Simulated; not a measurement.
# The cost of calculations on Ag11

The system is a slab of composition Ag11. A run at the r²SCAN level (11 atoms, 8×11×1 k mesh) finished in 81 s, on 4 threads of an Arm Neoverse V1.

Starting cell: 11 atoms, edges of 2.889, 2.889 and 34.430 Å, angles of 90°. Relaxations of the atoms, computed with an electronic-structure code. Further output: fields on a grid. Settings: plane waves to 420 eV with PAW; a 14×14×1 k mesh; no spin polarisation.

| Method | Gap (eV) | Wall time | Hardware |
| --- | --- | --- | --- |
| PBE | none | 33 s | 8 threads, Intel Xeon Platinum 8375C (Ice Lake) |
| PBEsol | none | 40 s | 8 threads, Intel Xeon at 2.7 GHz |

No ratio is drawn from the two times, since the runs differ in hardware.

Another structure of this composition: 11 atoms, edges of 4.106, 2.903 and 30.517 Å, angles of 90°. Single point with forces, computed with an electronic-structure code. Settings: plane waves to 500 eV with PAW (an earlier set); an 8×11×1 k mesh; no spin polarisation. r²SCAN took 81 s on 4 threads of an Arm Neoverse V1. Result: no gap, largest force 0.332 eV/Å.

The r²SCAN run was launched with `dft run input.yaml --threads 4 --pin off --max-ram 10240MiB --backend cpu --events-out ev --progress --plain --runs-dir out`.

Each time is the wall time of a single run on a shared host, where other jobs can slow it. The program was a development build of December 2026, and later builds may differ in speed. Results belong to these settings; their convergence is not shown here.
